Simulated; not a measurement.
# Timings for C4H7AlBrN: r²SCAN, CCSD(T) and more

C4H7AlBrN (SMILES C=[CH][AlH-]([Br])[N+]#CC) has 14 atoms, and is taken here as neutral and with spin multiplicity 1. A run at the CCSD(T)/def2-SVP level (155 basis functions) finished in 55 s, on 4 threads of an Arm Neoverse V1.

Neighbour distances include: Al–Br 2.32 Å, Al–N 2.02 Å, Al–C 1.96 Å, C–N 1.16 Å. Single points, computed with an electronic-structure code. Hardware for each run: 4 threads of an Arm Neoverse V1.

| Method | Basis | Energy (hartree) | Correlation energy (hartree) | Wall time | Notes |
| --- | --- | --- | --- | --- | --- |
| MP2 | def2-TZVPP (343 functions) | −3025.68461 | −1.19346 | 14 s | 19 frozen orbitals |
| CCSD(T) | def2-SVP (155 functions) | −3024.92708 | −1.07278 | 55 s | 19 frozen orbitals |

No cost ratio is given, since the runs differ in settings.

Another geometry was used too. Neighbour distances include: Al–Br 2.28 Å, Al–N 2.01 Å, Al–C 1.98 Å, C–N 1.15 Å. Single point, computed with an electronic-structure code. Settings: def2-SVP (155 functions); no search from other starts. r²SCAN-D4 took 2.5 s on 4 threads of an Arm Neoverse V1. Result: energy −3027.31308 hartree.

The CCSD(T)/def2-SVP run was launched with `dft run input.yaml --threads 4 --pin off --max-ram 7830MiB --events-out events.jsonl --progress --plain --runs-dir runs`.

Times are wall-clock times, each measured once on a host shared with other jobs, which makes it rough. The program was a development build of December 2026, and later builds may differ in speed. Unless noted, its times include a search for a lower state from other starts. The results hold for the settings shown, and need not be converged.
